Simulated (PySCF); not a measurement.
# How long does PBE0 take for C7H9N?

C7H9N (SMILES C=CC=C(C=C)N=C) has 17 atoms, and is taken here as neutral and with spin multiplicity 1. An NMR calculation at the PBE0/pcSseg-1 level (181 basis functions) took 26 s in PySCF, on 1 thread of an Arm Neoverse V1.

Neighbour distances: C–N 1.25 to 1.38 Å, C–C 1.33 to 1.45 Å, C–H 1.08 to 1.09 Å. NMR calculations with field gradients and a triplet excitation, computed with PySCF 2.14.0 (with in-house routines). Settings: density fitting. Each one ran with 1 thread of an Arm Neoverse V1.

| Method | Basis | Mean C shielding (ppm) | Mean H shielding (ppm) | HOMO–LUMO gap (eV) | Wall time |
| --- | --- | --- | --- | --- | --- |
| PW91 | def2-SVPD (232 functions) | 65.0 | 25.35 | 2.66 | 52 s |
| PBE0 | pcSseg-1 (181 functions) | 51.1 | 25.36 | 4.45 | 26 s |

No ratio is drawn from the two times, since the runs differ in settings.

Each time is the wall time of a single run on a host shared with other jobs, which makes it rough. The results hold for the settings shown, and need not be converged.
